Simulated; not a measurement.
# How long does r²SCAN take for CH4BFGe?

CH4BFGe (SMILES [CH3][Ge][BH]F) has 8 atoms, and is taken here as neutral and with spin multiplicity 1. A run at the r²SCAN-D4/def2-SVP level (94 basis functions) took 1.6 s, on 2 threads of an Arm Neoverse V2. Every run below took under ten seconds.

Neighbour distances include: Ge–C 2.04 Å, B–Ge 2.13 Å, B–F 1.32 Å, C–H 1.09 Å. Single points, computed with an electronic-structure code. Each one ran with 2 threads of an Arm Neoverse V2.

| Method | Basis | Energy (hartree) | Wall time | Notes |
| --- | --- | --- | --- | --- |
| r²SCAN-D4 | def2-SVP (94 functions) | −2241.71732 | 1.6 s | no search from other starts |
| HF | STO-3G (37 functions) | −2213.88637 | 0.16 s |  |

No ratio is drawn from the two times, since the runs differ in settings.

The r²SCAN-D4/def2-SVP run was launched with `dft run input.yaml --threads 2 --pin off --max-ram 4350MiB --events-out events.jsonl --progress --plain --runs-dir runs`.

Each time is the wall time of a single run on a shared host, where other jobs can slow it. The program was a development build of December 2026, and later builds may differ in speed. Unless noted, its times include a search for a lower state from other starts. The results hold for the settings shown, and need not be converged.
